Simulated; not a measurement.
# Timings for CH4ClFGeO: PBE, CCSD(T) and more

CH4ClFGeO (SMILES [OH][GeH]([F])[CH2]Cl) has 9 atoms, and is taken here as neutral and with spin multiplicity 1. A run at the CCSD(T)/def2-TZVPP level (239 basis functions) took 3.4 min, on 4 threads of an Arm Neoverse V2.

Neighbour distances include: Ge–F 1.74 Å, Ge–O 1.76 Å, Ge–C 1.95 Å, C–Cl 1.78 Å. Single points, computed with an electronic-structure code. Each run used 4 threads of an Arm Neoverse V2.

| Method | Basis | Energy (hartree) | Correlation energy (hartree) | HOMO–LUMO gap (eV) | Dipole (D) | Wall time | Notes |
| --- | --- | --- | --- | --- | --- | --- | --- |
| PBE-D4 | def2-TZVPP (239 functions) | −2752.23612 | – | 5.89 | 1.40 | 2.2 s | also forces |
| r²SCAN-D4 | def2-TZVPP (239 functions) | −2752.82413 | – | 6.51 | 1.43 | 4.7 s | also forces |
| PBE0-D4 | def2-TZVPP (239 functions) | −2752.33091 | – | 8.30 | – | 3.2 s |  |
| ωB97M-V | def2-TZVPP (239 functions) | −2752.75666 | – | 12.38 | 1.43 | 11 s | also forces |
| ωB97X-V | def2-TZVPP (239 functions) | −2752.63533 | – | 12.85 | – | 7.5 s |  |
| B2PLYP | def2-TZVPP (239 functions) | −2752.32931 | – | – | – | 5.0 s | 17 frozen orbitals |
| MP2 | def2-QZVPP (450 functions) | −2751.05544 | −1.44498 | – | – | 20 s | 17 frozen orbitals |
| CCSD(T) | def2-TZVPP (239 functions) | −2750.71992 | −1.17483 | – | – | 3.4 min | 17 frozen orbitals |

At the same numerical settings on the same kind of machine, r²SCAN-D4/def2-TZVPP took about 2.1 times as long as PBE-D4/def2-TZVPP, and ωB97M-V/def2-TZVPP about 5.0 times. No ratio to PBE-D4/def2-TZVPP is drawn for the other higher levels, since the runs differ in settings.

The CCSD(T)/def2-TZVPP run was launched with `dft run in.yaml --threads 4 --pin off --events-out ev --progress --plain --max-ram 10444MiB`.

Times are wall-clock times, each measured once on a host shared with other jobs, which makes it rough. The program was a development build of December 2026, and later builds may differ in speed. Unless noted, its times include a search for a lower state from other starts. The results hold for the settings shown, and need not be converged.
